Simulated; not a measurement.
# What PBE and CCSD(T) cost for C2H9BGe

C2H9BGe (SMILES B[CH2][GeH2][CH3]) has 13 atoms, and is taken here as neutral and with spin multiplicity 1. A run at the CCSD(T)/def2-TZVPP level (267 basis functions) took 3.1 min, on 4 threads of an Arm Neoverse V2. Every run below took under five minutes.

Neighbour distances include: Ge–C 1.95 to 2.01 Å, B–C 1.52 Å, Ge–H 1.54 to 1.55 Å, C–H 1.09 Å. Single points, computed with an electronic-structure code. Hardware for each run: 4 threads of an Arm Neoverse V2.

| Method | Basis | Energy (hartree) | Correlation energy (hartree) | HOMO–LUMO gap (eV) | Dipole (D) | Wall time | Notes |
| --- | --- | --- | --- | --- | --- | --- | --- |
| PBE-D4 | def2-TZVPP (267 functions) | −2183.02484 | – | 5.47 | 1.85 | 2.5 s | also forces |
| r²SCAN-D4 | def2-TZVPP (267 functions) | −2183.42646 | – | 6.08 | 1.78 | 4.6 s | also forces |
| B3LYP-D4 | def2-TZVPP (267 functions) | −2183.58207 | – | 7.16 | 1.70 | 4.7 s | also forces |
| PBE0-D4 | def2-TZVPP (267 functions) | −2183.10874 | – | 7.61 | – | 2.9 s |  |
| ωB97X-V | def2-TZVPP (267 functions) | −2183.28893 | – | 12.04 | – | 7.5 s |  |
| B2PLYP | def2-TZVPP (267 functions) | −2183.02566 | – | – | – | 4.9 s | 12 frozen orbitals |
| MP2 | def2-QZVPP (530 functions) | −2182.12217 | −1.02170 | – | – | 25 s | 12 frozen orbitals |
| CCSD(T) | def2-TZVPP (267 functions) | −2181.85955 | −0.80600 | – | – | 3.1 min | 12 frozen orbitals |

At the same numerical settings on the same kind of machine, r²SCAN-D4/def2-TZVPP took about 1.9 times as long as PBE-D4/def2-TZVPP, and B3LYP-D4/def2-TZVPP about 1.9 times. No ratio to PBE-D4/def2-TZVPP is drawn for the other higher levels, since the runs differ in settings.

The CCSD(T)/def2-TZVPP run was launched with `dft run in.yaml --threads 4 --pin off --events-out ev --progress --plain --max-ram 10444MiB`.

Each time is the wall time of a single run on a shared host, where other jobs can slow it. The program was a development build of December 2026, and later builds may differ in speed. Unless noted, its times include a search for a lower state from other starts. Results belong to these settings; their convergence is not shown here.
